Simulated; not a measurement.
# SiAsH7SO: results and run times by method

SiAsH7SO has 11 atoms, and is taken here as neutral and with spin multiplicity 1. A run at the CCSD(T)/def2-TZVPP level (261 basis functions) needed 2.1 min, on 8 threads of an Intel Xeon Platinum 8259CL (Cascade Lake).

Neighbour distances include: Si–As 2.37 Å, Si–O 1.65 Å, As–H 1.52 Å, S–H 1.34 Å. No bond of normal length joins SiAsH5O and H2S, which come within 3.08 Å. The geometry need not be a minimum. Single points, computed with an electronic-structure code. Hardware for each run: 8 threads of an Intel Xeon Platinum 8259CL (Cascade Lake).

| Method | Basis | Energy (hartree) | Correlation energy (hartree) | HOMO–LUMO gap (eV) | Wall time | Notes |
| --- | --- | --- | --- | --- | --- | --- |
| BLYP-D4 | def2-TZVPP (261 functions) | −3003.12777 | – | – | 2.4 s |  |
| PBE-D4 | def2-TZVPP (261 functions) | −3002.35058 | – | – | 2.2 s |  |
| B97M-V | def2-TZVPP (261 functions) | −3002.48248 | – | – | 6.5 s |  |
| r²SCAN-D4 | def2-TZVPP (261 functions) | −3002.99340 | – | – | 3.6 s |  |
| HF | STO-3G (48 functions) | −2965.96726 | – | – | 0.25 s |  |
| B3LYP-D4 | def2-TZVPP (261 functions) | −3003.19791 | – | – | 3.1 s |  |
| PBE0-D4 | def2-TZVPP (261 functions) | −3002.48153 | – | 7.18 | 3.7 s |  |
| ωB97M-V | def2-TZVPP (261 functions) | −3002.88224 | – | – | 8.0 s |  |
| PBE-QIDH | def2-TZVPP (261 functions) | −3001.97411 | – | – | 6.5 s | 20 frozen orbitals |
| MP2 | def2-QZVPP (496 functions) | −3000.94623 | −1.16886 | – | 23 s | 20 frozen orbitals |
| RPA@PBE | def2-TZVPP (261 functions) | −3001.04277 | −1.40083 | – | 4.5 s | 20 frozen orbitals |
| CCSD(T) | def2-TZVPP (261 functions) | −3000.63233 | −0.92482 | – | 2.1 min | 20 frozen orbitals |

At the same numerical settings on the same kind of machine, ωB97M-V/def2-TZVPP took about 1.2 times as long as B97M-V/def2-TZVPP, RPA@PBE/def2-TZVPP about 0.69 times and CCSD(T)/def2-TZVPP about 20 times. A ratio under one can come from fewer iterations or a quieter host. No ratio to B97M-V/def2-TZVPP is drawn for PBE-QIDH/def2-TZVPP or MP2/def2-QZVPP, because of different settings or possibly different loads on the hosts.

The CCSD(T)/def2-TZVPP run was launched with `dft run in.yaml --threads 8 --pin off --events-out ev --progress --plain --max-ram 19148MiB`.

Times are wall-clock times, each measured once on a shared host, where other jobs can slow it. The program was a development build of December 2026, and later builds may differ in speed. Unless noted, its times include a search for a lower state from other starts. The results hold for the settings shown, and need not be converged.
